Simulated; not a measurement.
# B2NH5 at 11 levels of theory: results, times and hardware

B2NH5 (SMILES BBN) has 8 atoms, and is taken here as neutral and with spin multiplicity 1. A run at the CCSD(T)/def2-TZVPP level (163 basis functions) needed 17 s, on 2 threads of an Arm Neoverse V1. Every run below took under a minute.

Neighbour distances: B–N 1.39 Å, B–B 1.66 Å, N–H 1.01 Å, B–H 1.20 to 1.21 Å. Single points, computed with an electronic-structure code. Each run used 2 threads of an Arm Neoverse V1.

| Method | Basis | Energy (hartree) | Correlation energy (hartree) | HOMO–LUMO gap (eV) | Dipole (D) | Wall time | Notes |
| --- | --- | --- | --- | --- | --- | --- | --- |
| LDA | def2-TZVPP (163 functions) | −106.42591 | – | 3.76 | – | 0.91 s |  |
| revPBE-D4 | def2-TZVPP (163 functions) | −107.47130 | – | 4.07 | – | 1.5 s |  |
| B97M-V | def2-TZVPP (163 functions) | −107.50559 | – | 4.60 | – | 7.0 s |  |
| r²SCAN-D4 | def2-TZVPP (163 functions) | −107.42178 | – | 4.66 | 2.06 | 3.2 s | also forces |
| BHLYP-D4 | def2-TZVPP (163 functions) | −107.44300 | – | 8.64 | – | 2.0 s |  |
| HSE06-D4 | def2-TZVPP (163 functions) | −107.34560 | – | 5.54 | – | 2.1 s |  |
| PBE0-D4 | def2-TZVPP (163 functions) | −107.35302 | – | 6.33 | – | 1.9 s |  |
| B2PLYP | def2-TZVPP (163 functions) | −107.39300 | – | – | – | 2.9 s | 3 frozen orbitals |
| MP2 | def2-QZVPP (321 functions) | −107.22296 | −0.44462 | – | – | 10 s | 3 frozen orbitals |
| RPA@PBE | def2-TZVPP (163 functions) | −107.48439 | −0.73948 | – | – | 3.4 s | 3 frozen orbitals |
| CCSD(T) | def2-TZVPP (163 functions) | −107.24173 | −0.46880 | – | – | 17 s | 3 frozen orbitals |

At the same numerical settings on the same kind of machine, B2PLYP/def2-TZVPP took about 2.0 times as long as revPBE-D4/def2-TZVPP, RPA@PBE/def2-TZVPP about 2.3 times and CCSD(T)/def2-TZVPP about 12 times. No ratio to revPBE-D4/def2-TZVPP is drawn for r²SCAN-D4/def2-TZVPP or MP2/def2-QZVPP, since the runs differ in settings.

The CCSD(T)/def2-TZVPP run was launched with `dft run in.yaml --threads 2 --pin off --events-out ev --progress --plain --max-ram 4352MiB`.

Each time is the wall time of a single run on a shared host, where other jobs can slow it. The program was a development build of December 2026, and later builds may differ in speed. Unless noted, its times include a search for a lower state from other starts. The results hold for the settings shown, and need not be converged.
